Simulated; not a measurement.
Timings for CHFINaSi: HF and r²SCAN

CHFINaSi has 6 atoms, and is taken here as neutral and with spin multiplicity 1. A run at the r²SCAN-D4/def2-SVP level (92 basis functions) finished in 4.2 s, on 1 thread of an Arm Neoverse V1. Every run below took under ten seconds.

Neighbour distances include: Si–I 2.56 Å, Na–Si 2.77 Å, Si–C 1.79 Å, Na–F 2.04 Å. Single points, run with an electronic-structure code. Hardware for each run: 1 thread of an Arm Neoverse V1.

Method     Basis                    Energy (hartree)  Wall time  Notes
r²SCAN-D4  def2-SVP (92 functions)  −887.77476        4.2 s      no search from other starts; core potential
HF         STO-3G (56 functions)    −7432.16058       0.76 s

No ratio is drawn from the two times, since the runs differ in settings.

The r²SCAN-D4/def2-SVP run was launched with:
    dft run input.yaml --threads 1 --pin off --max-ram 2610MiB --events-out events.jsonl --progress --plain --runs-dir runs

Each time is the wall time of a single run on a shared host, where other jobs can slow it. The times of the program are those of a development build of December 2026. Unless noted, its times include a search for a lower state from other starts. The results hold for the settings shown, and need not be converged.
